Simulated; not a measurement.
# CH7BrSi at 12 levels of theory: results, times and hardware

CH7BrSi has 10 atoms, and is taken here as neutral and with spin multiplicity 1. A run at the CCSD(T)/def2-TZVPP level (219 basis functions) took 86 s, on 4 threads of an Arm Neoverse V2. Every run below took under five minutes.

Neighbour distances include: Si–Br 2.23 Å, Si–C 1.86 Å, Si–H 1.48 Å, C–H 1.09 Å. No bond of normal length joins CH5BrSi and H2, which come within 2.96 Å. The geometry need not be a minimum. Single points, run with an electronic-structure code. Each run used 4 threads of an Arm Neoverse V2.

| Method | Basis | Energy (hartree) | Correlation energy (hartree) | HOMO–LUMO gap (eV) | Wall time | Notes |
| --- | --- | --- | --- | --- | --- | --- |
| LDA | def2-TZVPP (219 functions) | −2900.85245 | – | – | 0.95 s |  |
| PBE-D4 | def2-TZVPP (219 functions) | −2905.41271 | – | – | 1.6 s |  |
| B97M-V | def2-TZVPP (219 functions) | −2905.48112 | – | – | 8.0 s |  |
| r²SCAN-D4 | def2-TZVPP (219 functions) | −2905.94809 | – | – | 3.5 s |  |
| HF | STO-3G (39 functions) | −2871.76528 | – | – | 0.10 s |  |
| B3LYP-D4 | def2-TZVPP (219 functions) | −2906.08837 | – | – | 2.1 s |  |
| PBE0-D4 | def2-TZVPP (219 functions) | −2905.54524 | – | 8.39 | 2.3 s |  |
| ωB97M-V | def2-TZVPP (219 functions) | −2905.80743 | – | – | 7.0 s |  |
| B2PLYP | def2-TZVPP (219 functions) | −2905.46671 | – | – | 4.0 s | 15 frozen orbitals |
| MP2 | def2-QZVPP (426 functions) | −2904.36457 | −0.95568 | – | 16 s | 15 frozen orbitals |
| RPA@PBE | def2-TZVPP (219 functions) | −2904.34972 | −1.04336 | – | 3.6 s | 15 frozen orbitals |
| CCSD(T) | def2-TZVPP (219 functions) | −2904.02781 | −0.67998 | – | 86 s | 15 frozen orbitals |

On like hardware and at like settings, B2PLYP/def2-TZVPP took about 2.6 times as long as PBE-D4/def2-TZVPP, RPA@PBE/def2-TZVPP about 2.3 times and CCSD(T)/def2-TZVPP about 55 times. No ratio to PBE-D4/def2-TZVPP is drawn for MP2/def2-QZVPP, since the runs differ in settings.

The CCSD(T)/def2-TZVPP run was launched with `dft run in.yaml --threads 4 --pin off --events-out ev --progress --plain --max-ram 9574MiB`.

Each time is the wall time of a single run on a shared host, where other jobs can slow it. The program was a development build of December 2026, and later builds may differ in speed. Unless noted, its times include a search for a lower state from other starts. The results hold for the settings shown, and need not be converged.
